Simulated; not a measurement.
# Timings for CH8N2Si: LDA, CCSD(T) and more

CH8N2Si (SMILES CN[SiH2]N) has 12 atoms, and is taken here as neutral and with spin multiplicity 1. A run at the CCSD(T)/def2-TZVPP level (247 basis functions) took 74 s, on 4 threads of an AMD EPYC 7B13 (Zen 3). Every run below took under five minutes.

Neighbour distances include: Si–N 1.71 Å, C–N 1.44 Å, Si–H 1.49 Å, N–H 1.01 Å. Single points, computed with an electronic-structure code. Each one ran with 4 threads of an AMD EPYC 7B13 (Zen 3).

| Method | Basis | Energy (hartree) | Correlation energy (hartree) | HOMO–LUMO gap (eV) | Dipole (D) | Wall time | Notes |
| --- | --- | --- | --- | --- | --- | --- | --- |
| LDA | def2-TZVPP (247 functions) | −439.56344 | – | 5.29 | – | 1.0 s |  |
| revPBE-D4 | def2-TZVPP (247 functions) | −441.94862 | – | 5.40 | – | 1.5 s |  |
| B97M-V | def2-TZVPP (247 functions) | −441.94481 | – | 5.96 | – | 5.5 s |  |
| r²SCAN-D4 | def2-TZVPP (247 functions) | −441.92325 | – | 6.21 | 1.04 | 3.0 s | also forces |
| BHLYP-D4 | def2-TZVPP (247 functions) | −441.95809 | – | 9.50 | – | 2.2 s |  |
| HSE06-D4 | def2-TZVPP (247 functions) | −441.72513 | – | 6.76 | – | 2.2 s |  |
| PBE0-D4 | def2-TZVPP (247 functions) | −441.74087 | – | 7.53 | – | 2.0 s |  |
| B2PLYP | def2-TZVPP (247 functions) | −441.78965 | – | – | – | 3.8 s | 8 frozen orbitals |
| MP2 | def2-QZVPP (481 functions) | −441.28716 | −0.78508 | – | – | 16 s | 8 frozen orbitals |
| RPA@PBE | def2-TZVPP (247 functions) | −441.67082 | −1.23243 | – | – | 3.4 s | 8 frozen orbitals |
| CCSD(T) | def2-TZVPP (247 functions) | −441.28975 | −0.80504 | – | – | 74 s | 8 frozen orbitals |

On like hardware and at like settings, B2PLYP/def2-TZVPP took about 3.8 times as long as LDA/def2-TZVPP, RPA@PBE/def2-TZVPP about 3.4 times and CCSD(T)/def2-TZVPP about 74 times. No ratio to LDA/def2-TZVPP is drawn for r²SCAN-D4/def2-TZVPP or MP2/def2-QZVPP, since the runs differ in settings.

The CCSD(T)/def2-TZVPP run was launched with `dft run in.yaml --threads 4 --pin off --events-out ev --progress --plain --max-ram 10444MiB`.

Times are wall-clock times, each measured once on a host shared with other jobs, which makes it rough. The times of the program are those of a development build of December 2026. Unless noted, its times include a search for a lower state from other starts. The results hold for the settings shown, and need not be converged.
